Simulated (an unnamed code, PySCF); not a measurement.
# Timings for C3H3BrF2O: r²SCAN and more

C3H3BrF2O (SMILES FC(F)(Br)C1CO1) has 10 atoms, and is taken here as neutral and with spin multiplicity 1.

Neighbour distances include: C–Br 1.95 Å, C–F 1.34 to 1.35 Å, C–O 1.38 to 1.40 Å, C–C 1.46 to 1.51 Å. Single points, computed with the unnamed code. Each run used 4 threads of an Arm Neoverse V2.

| Method | Basis | Energy (hartree) | Wall time | Notes |
| --- | --- | --- | --- | --- |
| r²SCAN-D4 | def2-SVP (131 functions) | −2964.33384 | 1.6 s | no search from other starts |
| HF | STO-3G (51 functions) | −2928.50774 | 0.18 s |  |

No ratio is drawn from the two times, since the runs differ in settings.

Neighbour distances include: C–Br 1.95 Å, C–F 1.34 to 1.35 Å, C–O 1.38 to 1.40 Å, C–C 1.46 to 1.51 Å. NMR calculation with field gradients, run with PySCF 2.14.0 (with in-house routines). Settings: pcSseg-1 (158 functions); density fitting; PBE0. Result: mean C shielding 105.9 ppm, mean H shielding 28.91 ppm, HOMO–LUMO gap 7.89 eV.

The r²SCAN-D4/def2-SVP run was launched with `dft run input.yaml --threads 4 --pin off --max-ram 7830MiB --events-out events.jsonl --progress --plain --runs-dir runs`.

Times are wall-clock times, each measured once on a shared host, where other jobs can slow it. The unnamed code was a development build of December 2026, and later builds may differ in speed. Unless noted, its times include a search for a lower state from other starts. Results belong to these settings; their convergence is not shown here.
